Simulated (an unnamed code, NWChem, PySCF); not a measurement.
# How long does CCSD(T) take for C2H7S?

C2H7S has 10 atoms, and is taken here with a charge of +1 and with spin multiplicity 1. A run at the CCSD(T)/def2-TZVPP level (202 basis functions) needed 6.0 min in PySCF, on 2 threads of an Intel Xeon Platinum 8488C (Sapphire Rapids).

Neighbour distances: C–S 1.79 Å, S–H 1.35 Å, C–H 1.09 Å. Single points, computed with PySCF 2.14.0. Settings: def2-TZVPP (202 functions); density fitting. Each one ran with 2 threads of an Intel Xeon Platinum 8488C (Sapphire Rapids).

| Method | Energy (hartree) | Correlation energy (hartree) | HOMO–LUMO gap (eV) | Wall time | Notes |
| --- | --- | --- | --- | --- | --- |
| PBE-D4 | −478.09819 | – | 7.12 | 11 s |  |
| SVWN5 | −476.23457 | – | 7.04 | 9.6 s |  |
| r²SCAN-D4 | −478.30500 | – | 7.75 | 20 s |  |
| B3LYP-D4 | −478.41645 | – | 8.96 | 9.0 s |  |
| PBE0-D4 | −478.14811 | – | 9.48 | 12 s |  |
| ωB97M-V | −478.30042 | – | 13.67 | 53 s |  |
| PBE-QIDH | −478.04753 | – | – | 9.9 s | 7 frozen orbitals |
| MP2 | −477.66099 | −0.53000 | – | 2.6 s | 7 frozen orbitals |
| CCSD(T) | −477.73086 | −0.59987 | – | 6.0 min | 7 frozen orbitals |

With matching settings and hardware, ωB97M-V took about 4.9 times as long as PBE-D4, PBE-QIDH about as long and CCSD(T) about 33 times. No ratio to PBE-D4 is drawn for MP2, because of a very short run. MP2 gives 88 % of the correlation energy of CCSD(T).

Neighbour distances: C–S 1.79 Å, S–H 1.35 Å, C–H 1.09 Å. Single points, computed with the unnamed code. Settings: def2-TZVPP (202 functions). Each one ran with 2 threads of an Arm Neoverse V2.

| Method | Energy (hartree) | Correlation energy (hartree) | HOMO–LUMO gap (eV) | Notes |
| --- | --- | --- | --- | --- |
| PBE-D4 | −478.09808 | – | – |  |
| r²SCAN-D4 | −478.30489 | – | – |  |
| PBE0-D4 | −478.14804 | – | 9.48 |  |
| CCSD(T) | −477.73044 | −0.59940 | – | 7 frozen orbitals |

Another geometry was used too. Neighbour distances: C–S 1.81 Å, S–H 1.36 Å, C–H 1.09 Å. Single points with forces, run with NWChem 7.3.0. Each run used 1 thread of an AMD EPYC 9R14 (Zen 4).

| Method | Basis | Energy (hartree) | Notes |
| --- | --- | --- | --- |
| PBE | STO-3G | −472.74816 |  |
| B3LYP | 6-31G* (63 functions) | −478.33494 | Cartesian functions |

The CCSD(T)/def2-TZVPP (PySCF) run was launched with `python input.py`.

Each time is the wall time of a single run on a shared host, where other jobs can slow it. The unnamed code was a development build of December 2026. Results belong to these settings; their convergence is not shown here.
